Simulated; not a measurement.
Bi3 at 8 levels of theory: results, times and hardware

Bi3 has 3 atoms, and is taken here with a charge of −1 and with spin multiplicity 5, which need not be its ground state. A run at the RPA@PBE/def2-TZVPD level (168 basis functions) needed 13 s, on 4 threads of an Arm Neoverse N1, building on an earlier run. Every run below took under a minute.

Neighbour distances: Bi–Bi 2.94 Å. Single points, run with an electronic-structure code. Settings: def2-TZVPD (168 functions); unrestricted; no search from other starts; core potential; started from an earlier run. Each one ran with 4 threads of an Arm Neoverse N1.

Method        Energy (hartree)  Correlation energy (hartree)  Wall time  Notes
BLYP-D4       −643.94288        –                             6.0 s
PBE-D4        −644.11190        –                             5.0 s
r²SCAN-D4     −644.32714        –                             13 s
CAM-B3LYP-D4  −643.93168        –                             11 s
PBE0-D4       −644.03274        –                             8.0 s
ωB97M-V       −643.80605        –                             27 s
MP2           −642.04449        −1.23126                      8.0 s      12 frozen orbitals
RPA@PBE       −642.29393        −1.54041                      13 s       12 frozen orbitals

No ratio to PBE-D4 is drawn for the higher levels, because of a start from an earlier run. The highest filled level lies above zero in at least one run, where the extra charge is then held only by the finite basis. ⟨S²⟩ of the unrestricted determinant reaches 6.19, against 6.00 for a pure spin state.

The RPA@PBE run was launched with:
    dft run in.yaml --threads 4 --pin off --events-out ev --progress --plain --max-ram 3916MiB

Times are wall-clock times, each measured once on a shared host, where other jobs can slow it. The program was a development build of December 2026, and later builds may differ in speed. The results hold for the settings shown, and need not be converged.
